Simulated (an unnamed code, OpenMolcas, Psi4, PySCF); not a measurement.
The cost of calculations on CH5FSi

CH5FSi (SMILES C[SiH2]F) has 8 atoms, and is taken here as neutral and with spin multiplicity 3, which need not be its ground state.

Neighbour distances: Si–F 1.60 Å, Si–C 1.85 Å, Si–H 1.48 Å, C–H 1.09 Å. Single points, computed with Psi4 1.11. Settings: 6-311+G** (104 functions); unrestricted.

Method  Energy (hartree)  Correlation energy (hartree)  Dipole (D)  Wall time  Hardware                                             Notes
HF      −428.95370        –                             1.09        5.4 s      1 thread, AMD EPYC 9R45 (Zen 5)                      also forces
B3LYP   −430.30752        –                             1.91        34 s       1 thread, Intel Xeon 6975P-C (Granite Rapids)
HSE06   −430.03675        –                             1.74        2.0 min    1 thread, AMD EPYC 7B13 (Zen 3)                      also forces
PBE0    −430.00805        –                             1.68        35 s       1 thread, Intel Xeon 6975P-C (Granite Rapids)
B2PLYP  −430.02533        –                             –           36 s       1 thread, Intel Xeon 6975P-C (Granite Rapids)        7 frozen orbitals; density fitting for correlation
MP2     −429.42423        −0.47052                      –           6.3 s      1 thread, AMD EPYC 9R45 (Zen 5)                      7 frozen orbitals
MP3     −429.44363        −0.48992                      –           49 s       1 thread, Intel Xeon Platinum 8259CL (Cascade Lake)  7 frozen orbitals
CCSD    −429.45778        −0.50408                      –           3.0 min    1 thread, AMD EPYC 7R43 (Zen 3)                      7 frozen orbitals

No ratio to HF is drawn for the higher levels, since the runs differ in hardware or settings. MP2 gives 93 % of the correlation energy of CCSD.

The geometry is the same as above. Single points, computed with OpenMolcas 26.06. Each one ran with 1 thread of an Arm Neoverse V1.

Method   Basis                      Energy (hartree)  Dipole (D)  Notes
PBE      6-311+G** (104 functions)  −429.98726        5.58        unrestricted
r²SCAN   6-311+G** (104 functions)  −430.18791        1.67        unrestricted
HF       6-311+G** (104 functions)  −428.96243        2.19        unrestricted
PBE0     6-311+G** (104 functions)  −430.00805        1.68        unrestricted
CCSD(T)  ANO-L-VDZP (71 functions)  −429.40222        –           8 frozen orbitals; restricted open-shell

The geometry is the same as above. Single points, computed with the unnamed code. Settings: unrestricted.

Method    Basis                    Energy (hartree)  Correlation energy (hartree)  Hardware                                        Notes
B3LYP     6-31G* (59 functions)    −430.21780        –                             1 thread, Intel Xeon 6975P-C (Granite Rapids)
RPA@PBE0  cc-pVQZ (319 functions)  −429.93041        −0.95843                      2 threads, Intel Xeon Platinum 8175M (Skylake)  7 frozen orbitals

The geometry is the same as above. Single points, run with PySCF 2.14.0. Settings: 6-311+G** (104 functions); unrestricted. Each run used 1 thread of an Arm Neoverse V1.

Method   Energy (hartree)  Correlation energy (hartree)  Dipole (D)  Notes
B3LYP    −430.30752        –                             1.91
B2PLYP   −430.02273        –                             –           7 frozen orbitals
CCSD(T)  −429.46846        −0.51563                      –           7 frozen orbitals

The RPA@PBE0/cc-pVQZ run was launched with:
    dft run input.yaml --threads 2 --pin off --max-ram 5400MiB --backend cpu --events-out ev --progress --plain --runs-dir out

Times are wall-clock times, each measured once on a host shared with other jobs, which makes it rough. Results belong to these settings; their convergence is not shown here.
